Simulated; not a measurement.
# Timings for C2H9FSi2: BLYP, CCSD(T) and more

C2H9FSi2 (SMILES C[SiH2]C(F)[SiH3]) has 14 atoms, and is taken here as neutral and with spin multiplicity 1. A run at the CCSD(T)/def2-TZVPP level (303 basis functions) needed 18 min, on 4 threads of an Arm Neoverse V2.

Neighbour distances: Si–C 1.87 to 1.90 Å, C–F 1.41 Å, Si–H 1.48 to 1.49 Å, C–H 1.09 to 1.10 Å. Single points, computed with an electronic-structure code. Each run used 4 threads of an Arm Neoverse V2.

| Method | Basis | Energy (hartree) | Correlation energy (hartree) | HOMO–LUMO gap (eV) | Dipole (D) | Wall time | Notes |
| --- | --- | --- | --- | --- | --- | --- | --- |
| BLYP-D4 | def2-TZVPP (303 functions) | −760.49107 | – | 6.09 | – | 3.0 s |  |
| revPBE-D4 | def2-TZVPP (303 functions) | −760.38616 | – | 6.09 | – | 3.0 s |  |
| B97M-V | def2-TZVPP (303 functions) | −760.35574 | – | 6.64 | – | 14 s |  |
| r²SCAN-D4 | def2-TZVPP (303 functions) | −760.39408 | – | 6.67 | 1.41 | 7.5 s | also forces |
| BHLYP-D4 | def2-TZVPP (303 functions) | −760.46463 | – | 10.54 | – | 4.8 s |  |
| HSE06-D4 | def2-TZVPP (303 functions) | −760.08041 | – | 7.58 | – | 5.5 s |  |
| PBE0-D4 | def2-TZVPP (303 functions) | −760.10388 | – | 8.35 | – | 4.8 s |  |
| B2PLYP | def2-TZVPP (303 functions) | −760.16131 | – | – | – | 8.5 s | 13 frozen orbitals |
| MP2 | def2-QZVPP (581 functions) | −759.31151 | −0.91824 | – | – | 41 s | 13 frozen orbitals |
| RPA@PBE | def2-TZVPP (303 functions) | −759.77672 | −1.47815 | – | – | 8.5 s | 13 frozen orbitals |
| CCSD(T) | def2-TZVPP (303 functions) | −759.31557 | −0.94850 | – | – | 18 min | 13 frozen orbitals |

With matching settings and hardware, B2PLYP/def2-TZVPP took about 2.8 times as long as BLYP-D4/def2-TZVPP, RPA@PBE/def2-TZVPP about 2.8 times and CCSD(T)/def2-TZVPP about 350 times. No ratio to BLYP-D4/def2-TZVPP is drawn for r²SCAN-D4/def2-TZVPP or MP2/def2-QZVPP, since the runs differ in settings.

The CCSD(T)/def2-TZVPP run was launched with `dft run in.yaml --threads 4 --pin off --events-out ev --progress --plain --max-ram 10444MiB`.

Each time is the wall time of a single run on a host shared with other jobs, which makes it rough. The times of the program are those of a development build of December 2026. Unless noted, its times include a search for a lower state from other starts. Results belong to these settings; their convergence is not shown here.
